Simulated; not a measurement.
# C2H3Te: results and run times by method

C2H3Te has 6 atoms, and is taken here with a charge of +1 and with spin multiplicity 1. A run at the CCSD(T)/def2-TZVPP level (154 basis functions) took 23 s, on 2 threads of an Intel Xeon Platinum 8488C (Sapphire Rapids). Every run below took under a minute.

Neighbour distances: C–Te 2.15 Å, C–C 1.27 Å, Te–H 1.67 Å, C–H 1.08 Å. Single points, run with an electronic-structure code. Settings: def2-TZVPP (154 functions); core potential. Each run used 2 threads of an Intel Xeon Platinum 8488C (Sapphire Rapids).

| Method | Energy (hartree) | Correlation energy (hartree) | HOMO–LUMO gap (eV) | Wall time | Notes |
| --- | --- | --- | --- | --- | --- |
| PBE-D4 | −345.60211 | – | – | 1.9 s |  |
| r²SCAN-D4 | −345.76255 | – | – | 2.7 s |  |
| B3LYP-D4 | −345.80233 | – | – | 1.9 s |  |
| PBE0-D4 | −345.62102 | – | 6.92 | 1.6 s |  |
| ωB97M-V | −345.63760 | – | – | 5.5 s |  |
| CCSD(T) | −344.95326 | −0.79091 | – | 23 s | 6 frozen orbitals |

At the same numerical settings on the same kind of machine, r²SCAN-D4 took about 1.4 times as long as PBE-D4, ωB97M-V about 3.0 times and CCSD(T) about 12 times.

The CCSD(T) run was launched with `dft run in.yaml --threads 2 --pin off --events-out ev --progress --plain --max-ram 4352MiB`.

Each time is the wall time of a single run on a shared host, where other jobs can slow it. The times of the program are those of a development build of December 2026. Unless noted, its times include a search for a lower state from other starts. Results belong to these settings; their convergence is not shown here.
